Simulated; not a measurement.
# SiO2: results and run times by method

The system is a periodic cell of composition SiO2. A run at the HSE06 level (36 atoms, 1×1×1 shifted k mesh) took 7.5 s, on one NVIDIA H100 GPU and 2 threads of an AMD EPYC 7R13 (Zen 3). Every run below took under a minute.

Cell: 36 atoms, space group P3_121, edges of 9.902, 9.902 and 5.443 Å, angles of 90°, 90° and 120°, 12.84 Å³ per atom. Single points with forces, populations and analysis of states, run with an electronic-structure code. Settings: a 1×1×1 shifted k mesh; no spin polarisation; symmetry off.
- PBEsol (plane waves to 420 eV with PAW; also stress): 8.3 s on 2 threads of an AMD EPYC 7R13 (Zen 3); gap 6.94 eV, largest force 0.011 eV/Å
- r²SCAN (plane waves to 500 eV with PAW): 20 s on 2 threads of an AMD EPYC 7R13 (Zen 3); gap 7.74 eV, largest force 0.175 eV/Å
- HSE06 (plane waves to 420 eV with PAW): 7.5 s on one NVIDIA H100 GPU and 2 threads of an AMD EPYC 7R13 (Zen 3); gap 8.96 eV, largest force 0.245 eV/Å

No ratio to PBEsol is drawn for r²SCAN or HSE06, since the runs differ in hardware or settings. The gap is 2.02 eV wider with HSE06 than with PBEsol.

The HSE06 run was launched with `dft run in.yaml --threads 2 --pin off --max-ram 20900MiB --runs-dir r --events-out ev --progress --plain --backend cuda --devices 0, --max-vram 18GiB`.

Each time is the wall time of a single run on a shared host, where other jobs can slow it. Other jobs may have used the GPU too. The program was a development build of December 2026, and later builds may differ in speed. Gaps are read on the k mesh, which can miss the band edges. The 1×1×1 mesh is coarse, and a denser one would cost more. The results hold for the settings shown, and need not be converged.
